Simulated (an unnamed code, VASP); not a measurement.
The cost of calculations on CrF2

The system is a crystal of composition CrF2. A run at the r²SCAN+U level (12 atoms, 3×3×5 k mesh) finished in 5.8 min in VASP, with 4 MPI ranks on an AMD EPYC 9R14 (Zen 4).

Starting cell: 6 atoms, space group P2_1/c, edges of 3.662, 4.733 and 5.540 Å, angles of 90°, 120.8° and 90°, 13.75 Å³ per atom. Relaxation of cell and atoms, run with the unnamed code. Further output: populations. Settings: plane waves to 420 eV with PAW; an 8×6×6 k mesh; spin-polarised; PBE. Result: relaxed volume 13.86 Å³/atom, gap 0.96 eV, net moment 8.00 μB.

Another cell: 12 atoms, space group P2_1/c, edges of 6.599, 6.599 and 3.461 Å, angles of 94.6°, 94.6° and 89.8°, 12.48 Å³ per atom. Single point with forces, stress and populations, run with VASP 6.6.1. Settings: plane waves to 660 eV with PAW (Cr_pv, F); a 3×3×5 k mesh; spin-polarised. r²SCAN+U (U = 1.81 eV on Cr) took 5.8 min with 4 MPI ranks on an AMD EPYC 9R14 (Zen 4). Result: gap 2.30 eV, pressure 5.9 GPa, largest force 0.342 eV/Å, net moment 16.00 μB.

The time of r²SCAN+U includes a first step with PBE, which took 1.7 min.

Each step of the r²SCAN+U run was launched with:
    mpirun -np 4 vasp_std > vasp.out

Times are wall-clock times, each measured once on a host shared with other jobs, which makes it rough. Gaps are read on the k mesh, which can miss the band edges. Results belong to these settings; their convergence is not shown here.
